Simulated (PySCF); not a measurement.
The cost of calculations on C6H11N2P

C6H11N2P (SMILES CC(C)(C)c1n[nH]cp1) has 20 atoms, and is taken here as neutral and with spin multiplicity 1. An NMR calculation at the PBE0/pcSseg-1 level (215 basis functions) finished in 45 s in PySCF, on 1 thread of an Arm Neoverse V2. Every run below took under a minute.

Neighbour distances include: C–P 1.73 to 1.79 Å, N–N 1.33 Å, C–N 1.32 to 1.34 Å, C–C 1.52 to 1.53 Å. NMR calculations, run with PySCF 2.14.0 (with in-house routines). Settings: pcSseg-1 (215 functions); density fitting. Each run used 1 thread of an Arm Neoverse V2.

Method  Mean C shielding (ppm)  Mean H shielding (ppm)  HOMO–LUMO gap (eV)  Wall time  Notes
B97-2   101.4                   28.58                   6.01                43 s
PBE0    100.2                   28.37                   6.34                45 s       continuum solvent, chloroform

No cost ratio is given, since the runs differ in settings.

Times are wall-clock times, each measured once on a shared host, where other jobs can slow it. Results belong to these settings; their convergence is not shown here.
